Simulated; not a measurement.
# The cost of calculations on C3H6F2SSi

C3H6F2SSi (SMILES FC1CSC[SiH]1F) has 13 atoms, and is taken here as neutral and with spin multiplicity 1. A run at the CCSD(T)/def2-SVP level (136 basis functions) took 24 s, on 4 threads of an Arm Neoverse V1. Every run below took under a minute.

Neighbour distances include: Si–F 1.63 Å, C–S 1.83 to 1.84 Å, Si–C 1.89 to 1.91 Å, C–F 1.40 Å. Single points, run with an electronic-structure code. Hardware for each run: 4 threads of an Arm Neoverse V1.
- MP2 (def2-TZVPP, 323 functions; 15 frozen orbitals): 8.4 s; energy −1003.94748 hartree, correlation energy −1.29151 hartree
- CCSD(T) (def2-SVP, 136 functions; 15 frozen orbitals): 24 s; energy −1003.11253 hartree, correlation energy −1.08918 hartree

No ratio is drawn from the two times, since the runs differ in settings.

Another geometry was used too. Neighbour distances include: Si–F 1.62 Å, C–S 1.83 Å, Si–C 1.90 to 1.92 Å, C–F 1.39 Å. Single point, computed with an electronic-structure code. Settings: def2-SVP (136 functions); no search from other starts. r²SCAN-D4 took 1.9 s on 4 threads of an Arm Neoverse V1. Result: energy −1004.68845 hartree.

The CCSD(T)/def2-SVP run was launched with `dft run input.yaml --threads 4 --pin off --max-ram 7830MiB --events-out events.jsonl --progress --plain --runs-dir runs`.

Each time is the wall time of a single run on a shared host, where other jobs can slow it. The times of the program are those of a development build of December 2026. Unless noted, its times include a search for a lower state from other starts. Results belong to these settings; their convergence is not shown here.
